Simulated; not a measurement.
# What PBE and r²SCAN cost for Zr2W

The system is a crystal of composition Zr2W. A relaxation of cell and atoms at the r²SCAN level (3 atoms, 8×8×8 k mesh) needed 2.1 min, on 1 thread of an Intel Xeon Platinum 8375C (Ice Lake). Every run below took under five minutes.

Starting cell: 3 atoms, space group I4/mmm, edges of 5.497 Å, angles of 138.3°, 138.3° and 60.4°, 24.21 Å³ per atom. Relaxation of cell and atoms, computed with an electronic-structure code. Settings: plane waves to 500 eV with PAW; an 8×8×8 k mesh; no spin polarisation. r²SCAN took 2.1 min on 1 thread of an Intel Xeon Platinum 8375C (Ice Lake). Result: relaxed volume 20.35 Å³/atom, no gap.

Starting cell: 3 atoms, space group I4/mmm, edges of 5.537 Å, angles of 138.4°, 138.4° and 60.3°, 24.67 Å³ per atom. Relaxation of cell and atoms, computed with an electronic-structure code. Settings: plane waves to 420 eV with PAW; an 8×8×8 k mesh; no spin polarisation. PBE took 41 s on 1 thread of a virtual AMD Turin (Zen 5). Result: relaxed volume 20.40 Å³/atom, no gap.

The r²SCAN run was launched with `dft run input.yaml --threads 1 --pin off --max-ram 2560MiB --backend cpu --events-out ev --progress --plain --runs-dir out`.

Each time is the wall time of a single run on a shared host, where other jobs can slow it. The times of the program are those of a development build of December 2026. Results belong to these settings; their convergence is not shown here.
